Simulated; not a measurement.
# CH4HfI4O: results and run times by method

CH4HfI4O has 11 atoms, and is taken here as neutral and with spin multiplicity 1. A run at the CCSD(T)/def2-SVP level (166 basis functions) took 4.1 min, on 8 threads of an Arm Neoverse V1. Every run below took under five minutes.

Neighbour distances include: Hf–I 2.70 to 3.32 Å, Hf–O 1.99 Å, C–O 1.41 Å, Hf–H 2.55 Å. The geometry comes from a search for a transition state. Single points, computed with an electronic-structure code. Settings: core potential. Each one ran with 8 threads of an Arm Neoverse V1.

| Method | Basis | Energy (hartree) | Dipole (D) | Wall time | Notes |
| --- | --- | --- | --- | --- | --- |
| LDA | def2-TZVPP | −1352.23367 | 3.11 | 4.0 s | also forces |
| PBE-D4 | def2-TZVPP | −1354.76238 | 3.02 | 6.9 s | also forces |
| B97M-V | def2-TZVPP | −1354.83073 | 2.96 | 29 s | also forces |
| r²SCAN-D4 | def2-TZVPP | −1355.34697 | 3.14 | 13 s | also forces |
| B3LYP-D4 | def2-TZVPP | −1355.33124 | 3.08 | 16 s | also forces |
| PBE0-D4 | def2-TZVPP | −1354.83510 | 3.10 | 16 s | also forces |
| ωB97M-V | def2-TZVPP | −1354.71124 | 3.19 | 35 s | also forces |
| PBE-QIDH | def2-TZVPP | −1354.12513 | – | 25 s |  |
| MP2 | def2-TZVPP | −1352.25755 | – | 18 s |  |
| CCSD(T) | def2-SVP (166 functions) | −1350.42529 | – | 4.1 min |  |

At the same numerical settings on the same kind of machine, r²SCAN-D4/def2-TZVPP took about 2.0 times as long as PBE-D4/def2-TZVPP, and ωB97M-V/def2-TZVPP about 5.1 times. No ratio to PBE-D4/def2-TZVPP is drawn for PBE-QIDH/def2-TZVPP, MP2/def2-TZVPP or CCSD(T)/def2-SVP, since the runs differ in settings.

The CCSD(T)/def2-SVP run was launched with `dft run input.yaml --threads 8 --pin off --max-ram 18432MiB --backend cpu --events-out ev --progress --plain --runs-dir out`.

Each time is the wall time of a single run on a host shared with other jobs, which makes it rough. The times of the program are those of a development build of December 2026. Unless noted, its times include a search for a lower state from other starts. Results belong to these settings; their convergence is not shown here.
